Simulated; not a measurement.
# GeSiH4F at 2 levels of theory: results, times and hardware

GeSiH4F (SMILES F[SiH2][GeH2+]) has 7 atoms, and is taken here with a charge of +1 and with spin multiplicity 3, which need not be its ground state. A run at the PBE0/def2-TZVPD level (173 basis functions) finished in 9.3 s, on 1 thread of an Intel Xeon 6975P-C (Granite Rapids). Every run below took under ten seconds.

Neighbour distances: Ge–Si 2.47 Å, Si–F 1.59 Å, Ge–H 1.55 Å, Si–H 1.48 Å. Single point, run with an electronic-structure code. Settings: def2-TZVPD (173 functions); unrestricted. PBE0 took 9.3 s on 1 thread of an Intel Xeon 6975P-C (Granite Rapids). Result: energy −2467.94155 hartree.

Another geometry was used too. Neighbour distances: Ge–Si 2.55 Å, Si–F 1.59 Å, Ge–H 1.56 Å, Si–H 1.46 Å. Single point, run with an electronic-structure code. Settings: def2-SVP (84 functions); unrestricted; no search from other starts. r²SCAN-D4 took 2.2 s on 1 thread of an Intel Xeon 6975P-C (Granite Rapids). Result: energy −2467.84385 hartree.

The PBE0/def2-TZVPD run was launched with `dft run input.yaml --threads 1 --pin off --max-ram 2610MiB --events-out events.jsonl --progress --plain --runs-dir runs`.

Times are wall-clock times, each measured once on a shared host, where other jobs can slow it. The program was a development build of December 2026, and later builds may differ in speed. Unless noted, its times include a search for a lower state from other starts. Results belong to these settings; their convergence is not shown here.
